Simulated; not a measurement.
# How long does CCSD(T) take for C2H10NPSi2?

C2H10NPSi2 (SMILES N[SiH]1CC[SiH2]P1) has 16 atoms, and is taken here as neutral and with spin multiplicity 1. A run at the CCSD(T)/def2-SVP level (146 basis functions) took 18 s, on 4 threads of an Intel Xeon Platinum 8488C (Sapphire Rapids). Every run below took under a minute.

Neighbour distances include: Si–P 2.27 to 2.30 Å, Si–N 1.73 Å, Si–C 1.89 to 1.90 Å, C–C 1.53 Å. Single points, run with an electronic-structure code. Hardware for each run: 4 threads of an Intel Xeon Platinum 8488C (Sapphire Rapids).
- MP2 (def2-TZVPP, 359 functions; 18 frozen orbitals): 13 s; energy −1055.71496 hartree, correlation energy −0.96099 hartree
- CCSD(T) (def2-SVP, 146 functions; 18 frozen orbitals): 18 s; energy −1055.14905 hartree, correlation energy −0.87510 hartree

No cost ratio is given, since the runs differ in settings.

Another geometry was used too. Neighbour distances include: Si–P 2.24 to 2.25 Å, Si–N 1.73 Å, Si–C 1.91 to 1.92 Å, C–C 1.53 Å. Single point, run with an electronic-structure code. Settings: def2-SVP (146 functions); no search from other starts. r²SCAN-D4 took 1.9 s on 4 threads of an Intel Xeon Platinum 8488C (Sapphire Rapids). Result: energy −1056.82706 hartree.

The CCSD(T)/def2-SVP run was launched with `dft run input.yaml --threads 4 --pin off --max-ram 7830MiB --events-out events.jsonl --progress --plain --runs-dir runs`.

Each time is the wall time of a single run on a host shared with other jobs, which makes it rough. The program was a development build of December 2026, and later builds may differ in speed. Unless noted, its times include a search for a lower state from other starts. The results hold for the settings shown, and need not be converged.
